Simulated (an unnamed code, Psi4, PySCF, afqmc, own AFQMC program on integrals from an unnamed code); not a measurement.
# What PBE cost for BSiH4

BSiH4 (SMILES B[SiH2]) has 6 atoms, and is taken here as neutral and with spin multiplicity 2.

Neighbour distances: B–Si 1.88 Å, Si–H 1.47 Å, B–H 1.18 Å. Single points, run with the unnamed code. Settings: STO-3G (18 functions); unrestricted. Each one ran with 1 thread of an Intel Xeon Platinum 8259CL (Cascade Lake).

| Method | Energy (hartree) | Correlation energy (hartree) | Wall time | Notes |
| --- | --- | --- | --- | --- |
| PBE | −312.76564 | – | 2.3 s |  |
| revPBE | −312.91523 | – | 3.0 s |  |
| r²SCAN | −312.93771 | – | 5.7 s |  |
| HF | −312.21312 | – | 0.20 s |  |
| HSE06 | −312.81321 | – | 3.6 s |  |
| PBE0 | −312.82219 | – | 2.6 s |  |
| ωB97M-V | −312.98159 | – | 27 s |  |
| B2PLYP | −312.77675 | – | 3.9 s | 6 frozen orbitals |
| MP2 | −312.28256 | −0.06944 | 0.20 s | 6 frozen orbitals |
| RPA@PBE | −312.37376 | −0.17283 | 2.3 s | 6 frozen orbitals |
| CCSD(T) | −312.31469 | −0.10157 | 0.53 s | 6 frozen orbitals |
| CCSDT | −312.31518 | −0.10206 | 1.2 s | 6 frozen orbitals |
| CCSDT(Q) | −312.31522 | −0.10210 | 1.4 s | 6 frozen orbitals |
| CCSDTQ | −312.31523 | −0.10211 | 42 s | 6 frozen orbitals |
| full CI | −312.31523 | – | 7.8 s | 6 frozen orbitals |

No ratio to PBE is drawn for the higher levels, because of different settings or searches for a lower state. CCSDTQ lies 0.54 millihartree below CCSD(T).

The geometry is the same as above. Single points, run with Psi4 1.11. Settings: unrestricted.

| Method | Basis | Energy (hartree) | Correlation energy (hartree) | Dipole (D) | Notes |
| --- | --- | --- | --- | --- | --- |
| SVWN5 | 6-311G** (68 functions) | −315.18671 | – | 1.03 |  |
| ωB97X-D3 | def2-TZVPP (129 functions) | −317.21959 | – | 0.92 | sfX2C; density fitting |
| MP3 | aug-cc-pCVDZ (99 functions) | −316.09109 | −0.21621 | – | 6 frozen orbitals; density fitting for correlation |
| CCSD(T) | DZVP (40 functions) | −315.99251 | −0.18113 | – | 6 frozen orbitals |

No ratio to SVWN5/6-311G** is drawn for ωB97X-D3/def2-TZVPP, MP3/aug-cc-pCVDZ or CCSD(T)/DZVP, since the runs differ in hardware or settings.

Another geometry was used too. Neighbour distances: B–Si 1.92 Å, Si–H 1.48 Å, B–H 1.19 Å. Single point, run with afqmc (an in-house AFQMC program). Settings: 6-31G (30 functions); unrestricted; 11 correlated electrons; integrals made beforehand. AFQMC/HF (phaseless, with the HF trial state; statistical error 0.77 millihartree) result: energy −315.94353 hartree.

Neighbour distances: B–Si 1.88 Å, Si–H 1.47 Å, B–H 1.18 Å. Single points, run with PySCF 2.14.0. Settings: STO-3G (18 functions); unrestricted. Each run used 1 thread of an Intel Xeon Platinum 8488C (Sapphire Rapids).

| Method | Energy (hartree) | Correlation energy (hartree) | Dipole (D) | Notes |
| --- | --- | --- | --- | --- |
| PBE | −312.76564 | – | 1.59 |  |
| r²SCAN | −312.93772 | – | 1.53 |  |
| PBE0 | −312.82219 | – | 1.46 |  |
| B2PLYP | −312.77675 | – | – | 6 frozen orbitals |
| MP2 | −312.28256 | −0.06944 | – | 6 frozen orbitals |
| CISD | −312.30865 | −0.09553 | – | 6 frozen orbitals |
| CCSD(T) | −312.31469 | −0.10157 | – | 6 frozen orbitals |
| CCSDT | −312.31518 | −0.10206 | – | 6 frozen orbitals |

CCSDT lies 0.49 millihartree below CCSD(T).

The MP3/aug-cc-pCVDZ run was launched with `psi4 -i calc.dat -o calc.out -n 1`.

Each time is the wall time of a single run on a host shared with other jobs, which makes it rough. The times of the unnamed code are those of a development build of December 2026. Unless noted, its times include a search for a lower state from other starts. Results belong to these settings; their convergence is not shown here.
